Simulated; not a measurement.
# CH2BClSi: results and run times by method

CH2BClSi has 6 atoms, and is taken here as neutral and with spin multiplicity 1. A run at the CCSD(T)/def2-TZVP level (148 basis functions) needed 23 s, on 1 thread of an Arm Neoverse V2. Every run below took under a minute.

Neighbour distances include: B–Cl 1.75 Å, Si–C 1.77 Å, B–Si 2.15 Å, B–C 1.46 Å. Single points, computed with an electronic-structure code. Each one ran with 1 thread of an Arm Neoverse V2.

| Method | Basis | Energy (hartree) | Correlation energy (hartree) | HOMO–LUMO gap (eV) | Dipole (D) | Wall time | Notes |
| --- | --- | --- | --- | --- | --- | --- | --- |
| PBE0 | def2-TZVPD (181 functions) | −813.52658 | – | 5.44 | 1.53 | 6.9 s | also forces |
| CCSD(T) | def2-TZVP (148 functions) | −812.77954 | −0.60822 | – | – | 23 s | 12 frozen orbitals |

No cost ratio is given, since the runs differ in settings.

The CCSD(T)/def2-TZVP run was launched with `dft run input.yaml --threads 1 --pin off --max-ram 2610MiB --events-out events.jsonl --progress --plain --runs-dir runs`.

Each time is the wall time of a single run on a host shared with other jobs, which makes it rough. The times of the program are those of a development build of December 2026. Unless noted, its times include a search for a lower state from other starts. Results belong to these settings; their convergence is not shown here.
